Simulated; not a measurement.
# How long does CCSD(T) take for SnSiH4F?

SnSiH4F has 7 atoms, and is taken here with a charge of +1 and with spin multiplicity 1. A run at the CCSD(T)/def2-TZVPP level (179 basis functions) needed 66 s, on 2 threads of an Arm Neoverse V1. Every run below took under five minutes.

Neighbour distances: Sn–Si 2.66 Å, Sn–F 2.44 Å, Si–H 1.48 Å, F–H 0.93 Å. Single points, run with an electronic-structure code. Settings: def2-TZVPP (179 functions); core potential. Each run used 2 threads of an Arm Neoverse V1.
- PBE-D4: 2.3 s; energy −605.57680 hartree
- r²SCAN-D4: 4.7 s; energy −605.83032 hartree
- B3LYP-D4: 2.6 s; energy −605.93419 hartree
- PBE0-D4: 2.8 s; energy −605.61255 hartree, HOMO–LUMO gap 3.17 eV
- ωB97M-V: 10 s; energy −605.71783 hartree
- CCSD(T) (10 frozen orbitals): 66 s; energy −604.58135 hartree, correlation energy −0.71667 hartree

At the same numerical settings on the same kind of machine, r²SCAN-D4 took about 2.0 times as long as PBE-D4, ωB97M-V about 4.3 times and CCSD(T) about 29 times.

The CCSD(T) run was launched with `dft run in.yaml --threads 2 --pin off --events-out ev --progress --plain --max-ram 4352MiB`.

Times are wall-clock times, each measured once on a host shared with other jobs, which makes it rough. The times of the program are those of a development build of December 2026. Unless noted, its times include a search for a lower state from other starts. The results hold for the settings shown, and need not be converged.
